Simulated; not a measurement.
The cost of calculations on CH9AlSi2

CH9AlSi2 (SMILES [CH3][Al]([SiH3])[SiH3]) has 13 atoms, and is taken here as neutral and with spin multiplicity 3, which need not be its ground state. A run at the ωB97M-V/def2-SVP level (113 basis functions) needed 17 s, on 2 threads of an AMD EPYC 7R13 (Zen 3). Every run below took under a minute.

Neighbour distances: Al–Si 2.46 Å, Al–C 1.96 Å, Si–H 1.49 Å, C–H 1.09 to 1.10 Å. Single points, run with an electronic-structure code. Settings: unrestricted. Hardware for each run: 2 threads of an AMD EPYC 7R13 (Zen 3).

Method    Basis                     Energy (hartree)  Dipole (D)  Wall time  Notes
BHLYP-D4  STO-3G (41 functions)     −854.59616        1.68        2.2 s      density fitting; also forces
ωB97M-V   def2-SVP (113 functions)  −864.37716        –           17 s

No ratio is drawn from the two times, since the runs differ in settings.

The ωB97M-V/def2-SVP run was launched with:
    dft run in.yaml --threads 2 --pin off --events-out ev --progress --plain --max-ram 22528MiB --backend cpu

Times are wall-clock times, each measured once on a host shared with other jobs, which makes it rough. The times of the program are those of a development build of December 2026. Unless noted, its times include a search for a lower state from other starts. Results belong to these settings; their convergence is not shown here.
